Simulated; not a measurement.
# The cost of calculations on C4H3BrOSe

C4H3BrOSe (SMILES Oc1c[se]c(Br)c1) has 10 atoms, and is taken here as neutral and with spin multiplicity 1. A run at the CCSD(T)/def2-SVP level (149 basis functions) needed 93 s, on 2 threads of an Arm Neoverse V1. Every run below took under five minutes.

Neighbour distances include: C–Br 1.86 Å, C–Se 1.86 Å, C–O 1.35 Å, C–C 1.37 to 1.43 Å. Single points, run with an electronic-structure code. Each run used 2 threads of an Arm Neoverse V1.

| Method | Basis | Energy (hartree) | Correlation energy (hartree) | Wall time | Notes |
| --- | --- | --- | --- | --- | --- |
| MP2 | def2-TZVPP (293 functions) | −5201.80285 | −1.41908 | 20 s | 23 frozen orbitals |
| CCSD(T) | def2-SVP (149 functions) | −5200.73627 | −1.23244 | 93 s | 23 frozen orbitals |

No ratio is drawn from the two times, since the runs differ in settings.

Another geometry was used too. Neighbour distances include: C–Br 1.88 Å, C–Se 1.85 to 1.87 Å, C–O 1.36 Å, C–C 1.36 to 1.42 Å. Single point, run with an electronic-structure code. Settings: def2-SVP (149 functions); no search from other starts. r²SCAN-D4 took 4.2 s on 2 threads of an Arm Neoverse V1. Result: energy −5204.22311 hartree, HOMO–LUMO gap 3.87 eV.

The CCSD(T)/def2-SVP run was launched with `dft run input.yaml --threads 2 --pin off --max-ram 5220MiB --events-out events.jsonl --progress --plain --runs-dir runs`.

Each time is the wall time of a single run on a shared host, where other jobs can slow it. The program was a development build of December 2026, and later builds may differ in speed. Unless noted, its times include a search for a lower state from other starts. The results hold for the settings shown, and need not be converged.
